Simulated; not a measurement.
# The cost of calculations on COSSn

COSSn (SMILES S=[C]1[O][Sn]1) has 4 atoms, and is taken here as neutral and with spin multiplicity 3, which need not be its ground state. A run at the r²SCAN-D4/def2-SVP level (72 basis functions) took 4.2 s, on 1 thread of an Arm Neoverse V1.

Neighbour distances: Sn–O 2.42 Å, Sn–C 2.36 Å, C–S 1.58 Å, C–O 1.22 Å. Single points, computed with an electronic-structure code. Settings: unrestricted. Hardware for each run: 1 thread of an Arm Neoverse V1.
- r²SCAN-D4 (def2-SVP, 72 functions; no search from other starts; core potential): 4.2 s; energy −725.57225 hartree
- HF (STO-3G, 46 functions): 5.1 s; energy −6467.60428 hartree

No ratio is drawn from the two times, since the runs differ in settings.

The r²SCAN-D4/def2-SVP run was launched with `dft run input.yaml --threads 1 --pin off --max-ram 2610MiB --events-out events.jsonl --progress --plain --runs-dir runs`.

Times are wall-clock times, each measured once on a host shared with other jobs, which makes it rough. The program was a development build of December 2026, and later builds may differ in speed. Unless noted, its times include a search for a lower state from other starts. Results belong to these settings; their convergence is not shown here.
